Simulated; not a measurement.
What HF and r²SCAN cost for MgInH2F

MgInH2F has 5 atoms, and is taken here as neutral and with spin multiplicity 1. A run at the r²SCAN-D4/def2-SVP level (68 basis functions) took 1.1 s, on 2 threads of an Arm Neoverse V1. Every run below took under ten seconds.

Neighbour distances: Mg–In 3.26 Å, In–F 2.29 Å, Mg–F 1.91 Å, Mg–H 1.58 to 1.78 Å. Single points, run with an electronic-structure code. Hardware for each run: 2 threads of an Arm Neoverse V1.

Method     Basis                    Energy (hartree)  Wall time  Notes
r²SCAN-D4  def2-SVP (68 functions)  −491.16896        1.1 s      no search from other starts; core potential
HF         STO-3G (43 functions)    −5979.15195       0.30 s

No cost ratio is given, since the runs differ in settings.

The r²SCAN-D4/def2-SVP run was launched with:
    dft run input.yaml --threads 2 --pin off --max-ram 4350MiB --events-out events.jsonl --progress --plain --runs-dir runs

Each time is the wall time of a single run on a host shared with other jobs, which makes it rough. The program was a development build of December 2026, and later builds may differ in speed. Unless noted, its times include a search for a lower state from other starts. Results belong to these settings; their convergence is not shown here.
